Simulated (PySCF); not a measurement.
# What mPW1PW91 and PBE0 cost for C6H11B

C6H11B (SMILES BC1C2CCC1C2) has 18 atoms, and is taken here as neutral and with spin multiplicity 1. An NMR calculation at the PBE0/pcSseg-1 level (174 basis functions) finished in 22 s in PySCF, on 1 thread of an Arm Neoverse V1. Every run below took under a minute.

Neighbour distances: C–C 1.53 to 1.55 Å, B–C 1.56 Å, C–H 1.09 to 1.10 Å, B–H 1.17 Å. NMR calculations, computed with PySCF 2.14.0 (with in-house routines). Settings: pcSseg-1 (174 functions); density fitting.
- PBE0 (also field gradients): 22 s on 1 thread of an Arm Neoverse V1; mean C shielding 142.1 ppm, mean H shielding 28.80 ppm, HOMO–LUMO gap 6.79 eV
- mPW1PW91 (continuum solvent, chloroform): 38 s on 1 thread of an Arm Neoverse N1; mean C shielding 141.7 ppm, mean H shielding 28.85 ppm, HOMO–LUMO gap 6.84 eV

No cost ratio is given, since the runs differ in hardware and settings.

Times are wall-clock times, each measured once on a shared host, where other jobs can slow it. Results belong to these settings; their convergence is not shown here.
